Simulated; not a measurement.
# Li5Si at 4 levels of theory: results, times and hardware

Li5Si has 6 atoms, and is taken here with a charge of −1 and with spin multiplicity 1. A run at the CCSD(T)/def2-TZVPD level (128 basis functions) took 4.0 s, on 4 threads of an Intel Xeon 6975P-C (Granite Rapids), building on an earlier run.

Neighbour distances: Li–Si 2.40 to 2.48 Å. Single points, run with an electronic-structure code. Settings: def2-TZVPD (128 functions). Each run used 4 threads of an Intel Xeon 6975P-C (Granite Rapids).

| Method | Energy (hartree) | Correlation energy (hartree) | HOMO–LUMO gap (eV) | Wall time | Notes |
| --- | --- | --- | --- | --- | --- |
| PBE-D4 | −326.88424 | – | 0.64 | 0.65 s | no search from other starts; started from an earlier run |
| r²SCAN-D4 | −327.08371 | – | 0.75 | 1.1 s | no search from other starts; started from an earlier run |
| PBE0-D4 | −326.92244 | – | 1.29 | 0.70 s |  |
| CCSD(T) | −326.59429 | −0.42484 | – | 4.0 s | 5 frozen orbitals; no search from other starts; started from an earlier run |

No ratio to PBE-D4 is drawn for r²SCAN-D4, PBE0-D4 or CCSD(T), because of different settings or a start from an earlier run. The highest filled level lies above zero in at least one run, where the extra charge is then held only by the finite basis.

The CCSD(T) run was launched with `dft run in.yaml --threads 4 --pin off --events-out ev --progress --plain --max-ram 3916MiB`.

Times are wall-clock times, each measured once on a host shared with other jobs, which makes it rough. The times of the program are those of a development build of December 2026. Unless noted, its times include a search for a lower state from other starts. The results hold for the settings shown, and need not be converged.
